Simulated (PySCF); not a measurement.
Timings for C6H7NO: PBE, PBE0 and more

C6H7NO (SMILES O=CNC1=CCC=C1) has 15 atoms, and is taken here as neutral and with spin multiplicity 1. A TDDFT calculation at the PBE0/def2-SVPD level (219 basis functions) finished in 42 s in PySCF, on 1 thread of an Arm Neoverse V1. Every run below took under a minute.

Neighbour distances include: C–O 1.20 Å, C–N 1.36 to 1.39 Å, C–C 1.34 to 1.49 Å, N–H 1.01 Å. TDDFT calculations with polarisability, computed with PySCF 2.14.0 (with in-house routines). Settings: density fitting.

Method   Basis                      Lowest singlet excitation (eV)  HOMO–LUMO gap (eV)  Wall time  Hardware                                       Notes
PBE      def2-SVPD (219 functions)  4.36                            3.48                41 s       1 thread, Arm Neoverse V1                      1 singlet and 2 triplets; Tamm–Dancoff
PBE0     def2-SVPD (219 functions)  4.79                            5.39                42 s       1 thread, Arm Neoverse V1                      6 singlets and 2 triplets; also fields on a grid
ωB97X-D  6-31G (86 functions)       5.12                            9.08                6.0 s      1 thread, Intel Xeon 6975P-C (Granite Rapids)  1 singlet and 5 triplets; continuum solvent, tetrahydrofuran

No ratio to PBE/def2-SVPD is drawn for PBE0/def2-SVPD or ωB97X-D/6-31G, since the runs differ in hardware or settings.

Each time is the wall time of a single run on a host shared with other jobs, which makes it rough. The results hold for the settings shown, and need not be converged.
